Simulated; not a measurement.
# C3H11Si2 at 3 levels of theory: results, times and hardware

C3H11Si2 has 16 atoms, and is taken here with a charge of +1 and with spin multiplicity 1. A run at the CCSD(T)/def2-SVP level (133 basis functions) took 17 s, on 2 threads of an Arm Neoverse V2. Every run below took under a minute.

Neighbour distances: Si–Si 2.52 Å, Si–C 1.84 to 1.87 Å, Si–H 1.48 to 1.69 Å, C–H 1.10 Å. Single points, computed with an electronic-structure code. Each run used 2 threads of an Arm Neoverse V2.

| Method | Basis | Energy (hartree) | Correlation energy (hartree) | HOMO–LUMO gap (eV) | Wall time | Notes |
| --- | --- | --- | --- | --- | --- | --- |
| PBE0 | def2-SVPD (196 functions) | −699.02811 | – | 7.86 | 7.2 s | also forces |
| MP2 | def2-TZVPP (331 functions) | −698.48489 | −0.76404 | – | 9.6 s | 13 frozen orbitals |
| CCSD(T) | def2-SVP (133 functions) | −698.09832 | −0.71917 | – | 17 s | 13 frozen orbitals |

No ratio to PBE0/def2-SVPD is drawn for MP2/def2-TZVPP or CCSD(T)/def2-SVP, since the runs differ in settings.

The CCSD(T)/def2-SVP run was launched with `dft run input.yaml --threads 2 --pin off --max-ram 4350MiB --events-out events.jsonl --progress --plain --runs-dir runs`.

Each time is the wall time of a single run on a shared host, where other jobs can slow it. The times of the program are those of a development build of December 2026. Unless noted, its times include a search for a lower state from other starts. Results belong to these settings; their convergence is not shown here.
